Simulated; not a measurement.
# CH5KN: results and run times by method

CH5KN has 8 atoms, and is taken here with a charge of +1 and with spin multiplicity 1. A run at the CCSD(T)/def2-TZVPPD level (195 basis functions) took 32 s, on 2 threads of an Intel Xeon Platinum 8488C (Sapphire Rapids). Every run below took under a minute.

Neighbour distances: K–N 2.77 Å, C–N 1.47 Å, N–H 1.02 Å, C–H 1.09 Å. Single points, run with an electronic-structure code. Each run used 2 threads of an Intel Xeon Platinum 8488C (Sapphire Rapids).

| Method | Basis | Energy (hartree) | Correlation energy (hartree) | HOMO–LUMO gap (eV) | Wall time | Notes |
| --- | --- | --- | --- | --- | --- | --- |
| BLYP-D4 | def2-TZVPPD (195 functions) | −695.63426 | – | – | 2.1 s |  |
| PBE-D4 | def2-TZVPPD (195 functions) | −695.33123 | – | – | 1.8 s |  |
| B97M-V | def2-TZVPPD (195 functions) | −695.51380 | – | – | 7.5 s |  |
| r²SCAN-D4 | def2-TZVPPD (195 functions) | −695.58309 | – | – | 3.0 s |  |
| HF | STO-3G (28 functions) | −687.09609 | – | – | 0.10 s |  |
| B3LYP-D4 | def2-TZVPPD (195 functions) | −695.70184 | – | – | 2.5 s |  |
| HSE06-D4 | def2-TZVPPD (195 functions) | −695.37956 | – | – | 2.5 s |  |
| PBE0-D4 | def2-TZVPPD (195 functions) | −695.39369 | – | 7.11 | 2.1 s |  |
| B2PLYP | def2-TZVPPD (195 functions) | −695.44491 | – | – | 4.3 s | 7 frozen orbitals |
| MP2 | def2-QZVPPD (361 functions) | −694.94235 | −0.63380 | – | 12 s | 7 frozen orbitals |
| CCSD(T) | def2-TZVPPD (195 functions) | −694.90499 | −0.61226 | – | 32 s | 7 frozen orbitals |

On like hardware and at like settings, PBE0-D4/def2-TZVPPD took about 1.2 times as long as PBE-D4/def2-TZVPPD, B2PLYP/def2-TZVPPD about 2.4 times and CCSD(T)/def2-TZVPPD about 18 times. No ratio to PBE-D4/def2-TZVPPD is drawn for MP2/def2-QZVPPD, since the runs differ in settings.

The CCSD(T)/def2-TZVPPD run was launched with `dft run in.yaml --threads 2 --pin off --events-out ev --progress --plain --max-ram 5222MiB`.

Times are wall-clock times, each measured once on a shared host, where other jobs can slow it. The program was a development build of December 2026, and later builds may differ in speed. Unless noted, its times include a search for a lower state from other starts. Results belong to these settings; their convergence is not shown here.
